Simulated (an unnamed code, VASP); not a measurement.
# Timings for CuO: PBE, HSE06 and more

The system is a crystal of composition CuO. A relaxation of cell and atoms at the HSE06 level (4 atoms, 5×5×3 k mesh) needed 9.1 min in the unnamed code, on 2 threads of an Arm Neoverse V1.

Starting cell: 4 atoms, space group C2/c, edges of 2.900, 2.900 and 5.129 Å, angles of 97.7°, 97.7° and 72.3°, 10.13 Å³ per atom. Relaxations of cell and atoms, run with the unnamed code. Settings: no spin polarisation.

| Method | Basis | k mesh | Relaxed volume (Å³/atom) | Gap (eV) | Wall time | Hardware | Notes |
| --- | --- | --- | --- | --- | --- | --- | --- |
| PBE | PAW, 420 eV | 10×10×5 | 11.20 | none | 97 s | 2 threads, Arm Neoverse V2 |  |
| revPBE | PAW, 420 eV | 10×10×5 | 11.50 | none | 1.8 min | 2 threads, Arm Neoverse V2 |  |
| r²SCAN | PAW, 500 eV | 10×10×5 | 10.73 | none | 2.9 min | 2 threads, Arm Neoverse V2 | also fields on a grid |
| HSE06 | PAW, 420 eV | 5×5×3 | 10.84 | none | 9.1 min | 2 threads, Arm Neoverse V1 | also fields on a grid |

No ratio to PBE is drawn for r²SCAN or HSE06, since the runs differ in hardware or settings.

The cell is the same as at the start above. Single points with forces and stress, run with VASP 6.6.1. Settings: plane waves to 520 eV with PAW (Cu, O); no spin polarisation.

| Method | k mesh | Gap (eV) | Pressure (GPa) | Largest force (eV/Å) |
| --- | --- | --- | --- | --- |
| revPBE | 10×10×5 | none | 10.6 | 0.167 |
| r²SCAN | 10×10×5 | none | −0.3 | 0.242 |
| HSE06 | 6×6×4 | none | 0.7 | 0.262 |

The cell is the same as above. Single points with forces and stress, run with the unnamed code. Settings: plane waves to 420 eV with PAW; no spin polarisation.

| Method | k mesh | Gap (eV) | Pressure (GPa) | Largest force (eV/Å) | Wall time | Hardware |
| --- | --- | --- | --- | --- | --- | --- |
| PBE | 10×10×5 | none | 5.7 | 0.263 | 4.2 s | 2 threads, Arm Neoverse V1 |
| PBE0 | 6×6×4 | none | −0.2 | 0.307 | 46 s | 1 × NVIDIA H100 + 2 threads, AMD EPYC 7R13 (Zen 3) |

No cost ratio is given, since the runs differ in hardware and settings.

The HSE06 (unnamed code) run was launched with `dft run input.yaml --threads 2 --pin off --max-ram 5632MiB --backend cpu --events-out ev --progress --plain --runs-dir out`.

Each time is the wall time of a single run on a shared host, where other jobs can slow it. Other jobs may have used the GPU too. The times of the unnamed code are those of a development build of December 2026. The 5×5×3 mesh is coarse, and a denser one would cost more. Results belong to these settings; their convergence is not shown here.
